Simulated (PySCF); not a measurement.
# C4H12BP at 2 levels of theory: results, times and hardware

C4H12BP has 18 atoms, and is taken here as neutral and with spin multiplicity 1. A TDDFT calculation at the B3LYP/def2-SVPD level (220 basis functions) took 25 s in PySCF, on 1 thread of an Arm Neoverse V2. Every run below took under a minute.

Neighbour distances include: C–P 1.79 to 1.92 Å, B–P 2.02 Å, C–C 1.33 Å, C–H 1.03 to 1.21 Å. No bond of normal length joins C4H9BP, H, H and H, which come within 1.35 Å. TDDFT calculation with polarisability, run with PySCF 2.14.0 (with in-house routines). Settings: def2-SVPD (220 functions); density fitting. B3LYP (5 singlets and 2 triplets) took 25 s on 1 thread of an Arm Neoverse V2. Result: lowest singlet excitation 5.12 eV, HOMO–LUMO gap 5.93 eV.

The geometry is the same as above. NMR calculation with field gradients, run with PySCF 2.14.0 (with in-house routines). Settings: pcSseg-1 (169 functions); density fitting. PBE0 took 17 s on 1 thread of an Arm Neoverse V2. Result: mean C shielding 86.2 ppm, mean H shielding 26.29 ppm, HOMO–LUMO gap 6.39 eV.

Each time is the wall time of a single run on a shared host, where other jobs can slow it. The results hold for the settings shown, and need not be converged.
